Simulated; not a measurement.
Si5O6: results and run times by method

Si5O6 has 11 atoms, and is taken here as neutral and with spin multiplicity 1. A run at the PBE0-D4/def2-TZVP level (371 basis functions) took 21 s, on 4 threads of an Arm Neoverse V2, building on an earlier run. Every run below took under a minute.

Neighbour distances: Si–Si 2.35 Å, Si–O 1.55 to 1.72 Å. Single points, computed with an electronic-structure code. Settings: def2-TZVP (371 functions); no search from other starts; started from an earlier run. Each one ran with 4 threads of an Arm Neoverse V2.

Method     Energy (hartree)  HOMO–LUMO gap (eV)  Dipole (D)  Wall time  Notes
PBE-D4     −1898.22511       2.56                6.09        8.5 s      also forces
r²SCAN-D4  −1899.04496       2.83                –           14 s
PBE0-D4    −1898.30670       4.41                –           21 s

No ratio to PBE-D4 is drawn for r²SCAN-D4 or PBE0-D4, since the runs differ in settings.

The PBE0-D4 run was launched with:
    dft run in.yaml --threads 4 --pin off --events-out ev --progress --plain --max-ram 6963MiB

Each time is the wall time of a single run on a shared host, where other jobs can slow it. The times of the program are those of a development build of December 2026. Results belong to these settings; their convergence is not shown here.
